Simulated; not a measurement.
# Timings for C8H18F2Ge: LDA, CCSD(T) and more

C8H18F2Ge (SMILES CC(C)[CH2][Ge]([F])([F])[CH2]C(C)C) has 29 atoms, and is taken here as neutral and with spin multiplicity 1. A run at the CCSD(T)/def2-TZVPP level (610 basis functions) finished in 94 s, on one NVIDIA H100 GPU and 11 threads of an AMD EPYC 7R13 (Zen 3). Every run below took under five minutes.

Neighbour distances: Ge–F 1.74 Å, Ge–C 1.94 Å, C–C 1.52 to 1.53 Å, C–H 1.09 to 1.10 Å. Single points, run with an electronic-structure code. Hardware for each run: one NVIDIA H100 GPU and 11 threads of an AMD EPYC 7R13 (Zen 3).

| Method | Basis | Energy (hartree) | Correlation energy (hartree) | HOMO–LUMO gap (eV) | Dipole (D) | Wall time | Notes |
| --- | --- | --- | --- | --- | --- | --- | --- |
| LDA | def2-TZVPP (610 functions) | −2585.27723 | – | 6.45 | – | 3.8 s |  |
| BLYP-D4 | def2-TZVPP (610 functions) | −2592.59557 | – | 6.44 | – | 6.0 s |  |
| B97M-V | def2-TZVPP (610 functions) | −2592.26183 | – | 7.03 | – | 6.0 s |  |
| r²SCAN-D4 | def2-TZVPP (610 functions) | −2592.42540 | – | 7.35 | 3.38 | 4.8 s | also forces |
| HSE06-D4 | def2-TZVPP (610 functions) | −2591.85339 | – | 7.90 | – | 8.5 s |  |
| PBE0-D4 | def2-TZVPP (610 functions) | −2591.88283 | – | 8.66 | – | 4.0 s |  |
| ωB97X-V | def2-TZVPP (610 functions) | −2592.37129 | – | 12.83 | – | 6.0 s |  |
| B2PLYP | def2-TZVPP (610 functions) | −2591.92609 | – | – | – | 5.5 s | 19 frozen orbitals |
| MP2 | def2-QZVPP (1199 functions) | −2590.61972 | −2.56414 | – | – | 13 s | 19 frozen orbitals |
| RPA@PBE | def2-TZVPP (610 functions) | −2591.35013 | −3.49265 | – | – | 5.5 s | 19 frozen orbitals |
| CCSD(T) | def2-TZVPP (610 functions) | −2590.32162 | −2.33177 | – | – | 94 s | 19 frozen orbitals |

No ratio to LDA/def2-TZVPP is drawn for the higher levels, because of different settings or a GPU on a shared host.

The CCSD(T)/def2-TZVPP run was launched with `dft run in.yaml --threads 11 --pin off --events-out ev --progress --plain --max-ram 174080MiB --backend cuda --devices 0, --max-vram 75GiB`.

Times are wall-clock times, each measured once on a shared host, where other jobs can slow it. The times of the program are those of a development build of December 2026. Unless noted, its times include a search for a lower state from other starts. Results belong to these settings; their convergence is not shown here.
